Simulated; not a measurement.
Timings for W18S35F: PBE, HSE06 and more

The system is a supercell of composition W18S35F with a charge of −1 per cell. A run at the HSE06 level (54 atoms, 1×1×1 shifted k mesh) finished in 18 s, on one NVIDIA H100 GPU and 2 threads of an AMD EPYC 7R13 (Zen 3), building on an earlier run. Every run below took under a minute.

Cell: 54 atoms, edges of 9.381, 9.381 and 12.165 Å, angles of 90°, 90° and 120°, 17.17 Å³ per atom. Single points with forces, computed with an electronic-structure code. Settings: a 1×1×1 shifted k mesh; no spin polarisation. Hardware for each run: one NVIDIA H100 GPU and 2 threads of an AMD EPYC 7R13 (Zen 3).

Method  Basis                         Gap (eV)  Largest force (eV/Å)  Wall time  Notes
LDA     PAW (an earlier set), 420 eV  0.67      0.537                 2.5 s
PBE     PAW (an earlier set), 550 eV  0.69      0.018                 5.3 s
r²SCAN  PAW (an earlier set), 500 eV  0.77      0.303                 2.9 s
HSE06   PAW (an earlier set), 420 eV  1.21      0.543                 18 s       started from an earlier run; also populations and analysis of states

No ratio to PBE is drawn for r²SCAN or HSE06, since the runs differ in settings. From LDA to HSE06 the gap goes from 0.67 to 1.21 eV. At one k point in this cell, the results of HSE06 may be off.

Each time is the wall time of a single run on a shared host, where other jobs can slow it. Other jobs may have used the GPU too. The times of the program are those of a development build of December 2026. Gaps lie between the cell's highest filled and lowest empty level on the k mesh. The 1×1×1 mesh is coarse, and a denser one would cost more. Results belong to these settings; their convergence is not shown here.
